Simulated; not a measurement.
# Timings for CH6ClFGe: PBE, CCSD(T) and more

CH6ClFGe has 10 atoms, and is taken here as neutral and with spin multiplicity 1. A run at the CCSD(T)/def2-TZVPP level (236 basis functions) took 99 s, on 8 threads of an Arm Neoverse V1. Every run below took under five minutes.

Neighbour distances include: Ge–Cl 2.59 Å, Ge–F 2.10 Å, Ge–C 1.93 Å, Ge–H 1.53 to 1.54 Å. The geometry comes from a search for a transition state. Single points, run with an electronic-structure code. Each one ran with 8 threads of an Arm Neoverse V1.

| Method | Basis | Energy (hartree) | Correlation energy (hartree) | HOMO–LUMO gap (eV) | Wall time | Notes |
| --- | --- | --- | --- | --- | --- | --- |
| BLYP-D4 | def2-TZVPP (236 functions) | −2678.87538 | – | – | 1.1 s |  |
| PBE-D4 | def2-TZVPP (236 functions) | −2678.19530 | – | – | 1.1 s |  |
| B97M-V | def2-TZVPP (236 functions) | −2678.30488 | – | – | 4.6 s |  |
| r²SCAN-D4 | def2-TZVPP (236 functions) | −2678.74461 | – | – | 2.4 s |  |
| HF | STO-3G (43 functions) | −2645.25405 | – | – | 0.15 s |  |
| B3LYP-D4 | def2-TZVPP (236 functions) | −2678.92760 | – | – | 1.6 s |  |
| PBE0-D4 | def2-TZVPP (236 functions) | −2678.29226 | – | 6.92 | 1.8 s |  |
| ωB97M-V | def2-TZVPP (236 functions) | −2678.64580 | – | – | 4.7 s |  |
| B2PLYP | def2-TZVPP (236 functions) | −2678.25163 | – | – | 3.0 s | 16 frozen orbitals |
| MP2 | def2-QZVPP (453 functions) | −2677.03390 | −1.24047 | – | 13 s | 16 frozen orbitals |
| RPA@PBE | def2-TZVPP (236 functions) | −2677.13819 | −1.47619 | – | 2.8 s | 16 frozen orbitals |
| CCSD(T) | def2-TZVPP (236 functions) | −2676.72174 | −0.99011 | – | 99 s | 16 frozen orbitals |

With matching settings and hardware, B2PLYP/def2-TZVPP took about 2.6 times as long as PBE-D4/def2-TZVPP, RPA@PBE/def2-TZVPP about 2.4 times and CCSD(T)/def2-TZVPP about 86 times. No ratio to PBE-D4/def2-TZVPP is drawn for MP2/def2-QZVPP, since the runs differ in settings.

The CCSD(T)/def2-TZVPP run was launched with `dft run in.yaml --threads 8 --pin off --events-out ev --progress --plain --max-ram 19148MiB`.

Times are wall-clock times, each measured once on a shared host, where other jobs can slow it. The program was a development build of December 2026, and later builds may differ in speed. Unless noted, its times include a search for a lower state from other starts. The results hold for the settings shown, and need not be converged.
